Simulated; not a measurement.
# How long does HSE06 take for SrZn8Ga15O32?

The system is a supercell of composition SrZn8Ga15O32 with a charge of −1 per cell. A run at the HSE06 level (56 atoms, 1×1×1 shifted k mesh) took 3.2 min, on 7 threads of an Arm Neoverse V2. Every run below took under five minutes.

Cell: 56 atoms, edges of 8.340 Å, angles of 90°, 10.36 Å³ per atom. Single point with forces, populations and analysis of states, computed with an electronic-structure code. Settings: plane waves to 420 eV with PAW; a 1×1×1 shifted k mesh; no spin polarisation; symmetry off. HSE06 took 3.2 min on 7 threads of an Arm Neoverse V2. Result: gap 5.49 eV, largest force 0.284 eV/Å.

Starting cell: 56 atoms, edges of 8.340 Å, angles of 90°, 10.36 Å³ per atom. Its atoms' positions may differ from those above. Relaxation of the atoms, run with an electronic-structure code. Further output: populations. Settings: plane waves to 420 eV with PAW; a 1×1×1 shifted k mesh; no spin polarisation; symmetry off. PBEsol took 29 s on 7 threads of an Arm Neoverse V2. Result: gap 3.58 eV.

The HSE06 run was launched with `dft run in.yaml --threads 7 --pin off --max-ram 13300MiB --runs-dir r --events-out ev --progress --plain`.

Times are wall-clock times, each measured once on a host shared with other jobs, which makes it rough. The times of the program are those of a development build of December 2026. Gaps lie between the cell's highest filled and lowest empty level on the k mesh. The 1×1×1 mesh is coarse, and a denser one would cost more. The results hold for the settings shown, and need not be converged.
